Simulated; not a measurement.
# Timings for La2O3: PBE, HSE06 and more

The system is a crystal of composition La2O3. A run at the HSE06 level (10 atoms, 4×4×4 k mesh) finished in 2.0 min, on one NVIDIA H100 GPU and 2 threads of an AMD EPYC 7R13 (Zen 3). Every run below took under five minutes.

Cell: 10 atoms, space group R-3c, edges of 6.337 Å, angles of 59.1°, 17.63 Å³ per atom. Single points with forces, stress and bands on a path, run with an electronic-structure code. Settings: no spin polarisation.

| Method | Basis | k mesh | Gap (eV) | Pressure (GPa) | Largest force (eV/Å) | Wall time | Hardware | Notes |
| --- | --- | --- | --- | --- | --- | --- | --- | --- |
| PBE | PAW, 420 eV | 6×6×6 | 3.78 | 1.1 | 0.018 | 11 s | 2 threads, AMD EPYC 7R13 (Zen 3) |  |
| r²SCAN | PAW, 500 eV | 6×6×6 | 4.24 | 0.0 | 0.001 | 18 s | 2 threads, AMD EPYC 7R13 (Zen 3) | also fields on a grid |
| HSE06 | PAW, 420 eV | 4×4×4 | 5.21 | −1.0 | 0.106 | 2.0 min | 1 × NVIDIA H100 + 2 threads, AMD EPYC 7R13 (Zen 3) |  |
| PBE0 | PAW, 420 eV | 4×4×4 | 5.93 | −0.9 | 0.097 | 2.3 min | 1 × NVIDIA H100 + 2 threads, AMD EPYC 7R13 (Zen 3) |  |

No ratio to PBE is drawn for r²SCAN, HSE06 or PBE0, since the runs differ in hardware or settings.

Starting cell: 10 atoms, space group R-3c, edges of 6.388 Å, angles of 58.6°, 17.86 Å³ per atom. Relaxation of cell and atoms, computed with an electronic-structure code. Settings: plane waves to 500 eV with PAW; a 4×4×4 k mesh; no spin polarisation. r²SCAN took 37 s on 2 threads of an AMD EPYC 7R13 (Zen 3). Result: relaxed volume 17.63 Å³/atom, gap 4.26 eV.

The r²SCAN (relaxation) run was launched with `dft run input.yaml --threads 2 --pin off --max-ram 20275MiB --backend cpu --events-out ev --progress --plain --runs-dir out`.

Times are wall-clock times, each measured once on a host shared with other jobs, which makes it rough. Other jobs may have used the GPU too. The program was a development build of December 2026, and later builds may differ in speed. Gaps are read on the k mesh, which can miss the band edges. Results belong to these settings; their convergence is not shown here.
